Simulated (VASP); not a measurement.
# The cost of calculations on YbH3

The system is a crystal of composition YbH3. A relaxation of cell and atoms at the r²SCAN+rVV10 level (4 atoms, 8×8×8 k mesh) needed 24 min in VASP, with 1 MPI rank on an AMD EPYC 9R45 (Zen 5).

Starting cell: 4 atoms, space group Fm-3m, edges of 3.684 Å, angles of 60°, 8.84 Å³ per atom. Relaxations of cell and atoms, run with VASP 6.6.1. Settings: no spin polarisation. Each run used 1 MPI rank on an AMD EPYC 9R45 (Zen 5).
- LDA (plane waves to 600 eV with PAW (H, Yb); 10×10×10 mesh): 3.5 min; relaxed volume 7.61 Å³/atom, no gap
- RPBE (plane waves to 600 eV with PAW (H, Yb); 10×10×10 mesh): 2.4 min; relaxed volume 8.50 Å³/atom, no gap
- r²SCAN+rVV10 (plane waves to 800 eV with PAW (H, Yb); 8×8×8 mesh): 24 min; relaxed volume 7.98 Å³/atom, no gap

No ratio to LDA is drawn for r²SCAN+rVV10, since the runs differ in settings. The time of r²SCAN+rVV10 includes a first relaxation with PBE, which took 4.3 min.

Each step of the r²SCAN+rVV10 run was launched with `mpirun -np 1 vasp_std > vasp.out`.

Each time is the wall time of a single run on a host shared with other jobs, which makes it rough. Results belong to these settings; their convergence is not shown here.
